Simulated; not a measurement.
# The cost of calculations on Al2BNF

Al2BNF (SMILES [B][N][Al][Al][F]) has 5 atoms, and is taken here as neutral and with spin multiplicity 2. A run at the r²SCAN-D4/def2-SVP level (78 basis functions) needed 13 s, on 1 thread of an Arm Neoverse N1. Every run below took under a minute.

Neighbour distances: Al–Al 2.78 Å, Al–F 1.69 Å, Al–N 1.79 Å, B–N 1.28 Å. Single points, run with an electronic-structure code. Settings: unrestricted. Each run used 1 thread of an Arm Neoverse N1.

| Method | Basis | Energy (hartree) | Wall time | Notes |
| --- | --- | --- | --- | --- |
| r²SCAN-D4 | def2-SVP (78 functions) | −663.82775 | 13 s | no search from other starts |
| HF | STO-3G (33 functions) | −654.05348 | 1.7 s |  |

No cost ratio is given, since the runs differ in settings. ⟨S²⟩ of the unrestricted determinant reaches 1.37, against 0.75 for a pure spin state.

The r²SCAN-D4/def2-SVP run was launched with `dft run input.yaml --threads 1 --pin off --max-ram 2610MiB --events-out events.jsonl --progress --plain --runs-dir runs`.

Each time is the wall time of a single run on a host shared with other jobs, which makes it rough. The program was a development build of December 2026, and later builds may differ in speed. Unless noted, its times include a search for a lower state from other starts. Results belong to these settings; their convergence is not shown here.
